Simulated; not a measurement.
# CaCd3O4 at 2 levels of theory: results, times and hardware

The system is a crystal of composition CaCd3O4. A run at the r²SCAN level (8 atoms, 6×6×6 k mesh) took 7.7 s, on 2 threads of an Arm Neoverse V2. Every run below took under ten seconds.

Cell: 8 atoms, space group Pm-3m, edges of 4.724 Å, angles of 90°, 13.18 Å³ per atom. Single points with forces, stress and bands on a path, run with an electronic-structure code. Settings: a 6×6×6 k mesh; no spin polarisation. Each one ran with 2 threads of an Arm Neoverse V2.
- PBE (plane waves to 420 eV with PAW): 3.0 s; no gap, pressure 4.7 GPa
- r²SCAN (plane waves to 500 eV with PAW): 7.7 s; gap 0.44 eV, pressure 0.0 GPa

No ratio is drawn from the two times, since the runs differ in settings.

The r²SCAN run was launched with `dft run input.yaml --threads 2 --pin off --max-ram 3686MiB --backend cpu --events-out ev --progress --plain --runs-dir out`.

Each time is the wall time of a single run on a shared host, where other jobs can slow it. The times of the program are those of a development build of December 2026. Gaps are read on the k mesh, which can miss the band edges. The results hold for the settings shown, and need not be converged.
